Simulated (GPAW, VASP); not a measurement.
# The cost of calculations on CuO

The system is a crystal of composition CuO.

Starting cell: 2 atoms, space group P-6m2, edges of 2.836, 2.836 and 2.768 Å, angles of 90°, 90° and 120°, 9.64 Å³ per atom. Relaxations of cell and atoms, computed with VASP 6.6.1. Settings: plane waves to 600 eV with PAW (Cu, O); an 11×11×10 k mesh; no spin polarisation. Hardware for each run: 1 MPI rank on an Intel Xeon Platinum 8259CL (Cascade Lake).

| Method | Relaxed volume (Å³/atom) | Gap (eV) | Wall time | Notes |
| --- | --- | --- | --- | --- |
| PBE+U | 9.51 | none | 1.8 min | U = 5.3 eV on Cu |
| RPBE-D3(BJ) | 8.73 | none | 2.1 min |  |
| r²SCAN | 9.33 | none | 6.9 min |  |

No ratio to PBE+U is drawn for r²SCAN, since the runs differ in settings. The cell relaxes to 9.33 Å³ per atom with r²SCAN, against 9.51 with PBE+U. The time of r²SCAN includes a first step with PBE, which took 22 s.

The cell is the same as at the start above. Single point, run with GPAW 26.7.0. Settings: plane waves to 600 eV with PAW; a 4×4×4 k mesh; no spin polarisation. B3LYP result: no gap.

The B3LYP run was launched with `OMP_NUM_THREADS=1 python run.py`.

Each time is the wall time of a single run on a shared host, where other jobs can slow it. The 4×4×4 mesh is coarse, and a denser one would cost more. The results hold for the settings shown, and need not be converged.
